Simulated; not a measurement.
# Timings for C2H10BGa: PBE, CCSD(T) and more

C2H10BGa has 14 atoms, and is taken here as neutral and with spin multiplicity 1. A run at the CCSD(T)/def2-TZVP level (201 basis functions) finished in 8.5 s, on one NVIDIA H100 GPU and 2 threads of an AMD EPYC 7R13 (Zen 3), building on an earlier run. Every run below took under a minute.

Neighbour distances include: Ga–C 1.95 Å, Ga–B 2.22 Å, Ga–H 1.80 Å, C–H 1.10 Å. Single points, computed with an electronic-structure code. Settings: def2-TZVP (201 functions); no search from other starts; started from an earlier run.

| Method | Energy (hartree) | Correlation energy (hartree) | HOMO–LUMO gap (eV) | Dipole (D) | Wall time | Hardware | Notes |
| --- | --- | --- | --- | --- | --- | --- | --- |
| PBE-D4 | −2031.51215 | – | 5.53 | 2.52 | 3.1 s | 2 threads, AMD EPYC 7R13 (Zen 3) | also forces |
| revPBE-D4 | −2031.82151 | – | 5.60 | – | 2.5 s | 2 threads, AMD EPYC 7R13 (Zen 3) |  |
| r²SCAN-D4 | −2031.88993 | – | 6.08 | – | 4.7 s | 2 threads, AMD EPYC 7R13 (Zen 3) |  |
| HF | −2029.51141 | – | 13.62 | – | 2.5 s | 2 threads, AMD EPYC 7R13 (Zen 3) |  |
| PBE0-D4 | −2031.58138 | – | 7.61 | – | 3.8 s | 2 threads, AMD EPYC 7R13 (Zen 3) |  |
| ωB97X-V | −2031.76507 | – | 11.95 | – | 10 s | 2 threads, AMD EPYC 7R13 (Zen 3) |  |
| RPA@PBE | −2030.67426 | −1.22078 | – | – | 6.5 s | 2 threads, AMD EPYC 7R13 (Zen 3) | 12 frozen orbitals |
| CCSD(T) | −2030.30776 | −0.79633 | – | – | 8.5 s | 1 × NVIDIA H100 + 2 threads, AMD EPYC 7R13 (Zen 3) | 12 frozen orbitals |

No ratio to PBE-D4 is drawn for the higher levels, since the runs differ in hardware or settings.

The CCSD(T) run was launched with `dft run in.yaml --threads 2 --pin off --events-out ev --progress --plain --max-ram 32768MiB --backend cuda --devices 0, --max-vram 18GiB`.

Times are wall-clock times, each measured once on a shared host, where other jobs can slow it. Other jobs may have used the GPU too. The times of the program are those of a development build of December 2026. The results hold for the settings shown, and need not be converged.
